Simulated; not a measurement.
# Timings for CH2MgSi: PBE, CCSD(T) and more

CH2MgSi has 5 atoms, and is taken here as neutral and with spin multiplicity 1. A run at the CCSD(T)/def2-TZVPP level (133 basis functions) finished in 13 s, on 2 threads of an Arm Neoverse V2. Every run below took under a minute.

Neighbour distances: Mg–Si 2.72 Å, Si–C 1.73 Å, C–H 1.08 to 1.09 Å. Single points, run with an electronic-structure code. Settings: def2-TZVPP (133 functions). Each one ran with 2 threads of an Arm Neoverse V2.

| Method | Energy (hartree) | Correlation energy (hartree) | HOMO–LUMO gap (eV) | Wall time | Notes |
| --- | --- | --- | --- | --- | --- |
| PBE-D4 | −528.50204 | – | – | 1.1 s |  |
| r²SCAN-D4 | −528.73392 | – | – | 2.5 s |  |
| B3LYP-D4 | −528.87096 | – | – | 1.6 s |  |
| PBE0-D4 | −528.54206 | – | 3.15 | 1.5 s |  |
| ωB97M-V | −528.76603 | – | – | 6.0 s |  |
| CCSD(T) | −528.02165 | −0.52375 | – | 13 s | 7 frozen orbitals |

On like hardware and at like settings, r²SCAN-D4 took about 2.3 times as long as PBE-D4, ωB97M-V about 5.5 times and CCSD(T) about 11 times.

The CCSD(T) run was launched with `dft run in.yaml --threads 2 --pin off --events-out ev --progress --plain --max-ram 4352MiB`.

Each time is the wall time of a single run on a host shared with other jobs, which makes it rough. The times of the program are those of a development build of December 2026. Unless noted, its times include a search for a lower state from other starts. Results belong to these settings; their convergence is not shown here.
